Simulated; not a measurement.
C4H3BrN2S: results and run times by method

C4H3BrN2S (SMILES Sc1cnnc(Br)c1) has 11 atoms, and is taken here as neutral and with spin multiplicity 1. A run at the r²SCAN-D4/def2-SVP level (149 basis functions) took 3.0 s, on 4 threads of an Arm Neoverse V1.

Neighbour distances include: C–Br 1.89 Å, C–S 1.75 Å, N–N 1.30 Å, C–N 1.31 Å. Single points, computed with an electronic-structure code. Each one ran with 4 threads of an Arm Neoverse V1.

Method     Basis                     Energy (hartree)  Wall time  Notes
r²SCAN-D4  def2-SVP (149 functions)  −3235.22462       3.0 s      no search from other starts
HF         STO-3G (60 functions)     −3196.63098       0.34 s

No cost ratio is given, since the runs differ in settings.

The r²SCAN-D4/def2-SVP run was launched with:
    dft run input.yaml --threads 4 --pin off --max-ram 7830MiB --events-out events.jsonl --progress --plain --runs-dir runs

Each time is the wall time of a single run on a shared host, where other jobs can slow it. The times of the program are those of a development build of December 2026. Unless noted, its times include a search for a lower state from other starts. The results hold for the settings shown, and need not be converged.
